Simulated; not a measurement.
# The cost of calculations on C3H7KO

C3H7KO has 12 atoms, and is taken here as neutral and with spin multiplicity 1. A run at the r²SCAN-D4/def2-SVP level (115 basis functions) needed 3.0 s, on 2 threads of an Arm Neoverse V2.

Neighbour distances include: K–O 2.16 Å, K–C 3.05 Å, C–O 1.35 Å, C–C 1.54 Å. Single points, computed with an electronic-structure code. Hardware for each run: 2 threads of an Arm Neoverse V2.

| Method | Basis | Energy (hartree) | Wall time | Notes |
| --- | --- | --- | --- | --- |
| r²SCAN-D4 | def2-SVP (115 functions) | −793.31489 | 3.0 s | no search from other starts |
| HF | STO-3G (40 functions) | −783.17345 | 0.20 s |  |

No cost ratio is given, since the runs differ in settings.

The r²SCAN-D4/def2-SVP run was launched with `dft run input.yaml --threads 2 --pin off --max-ram 4350MiB --events-out events.jsonl --progress --plain --runs-dir runs`.

Times are wall-clock times, each measured once on a shared host, where other jobs can slow it. The program was a development build of December 2026, and later builds may differ in speed. Unless noted, its times include a search for a lower state from other starts. Results belong to these settings; their convergence is not shown here.
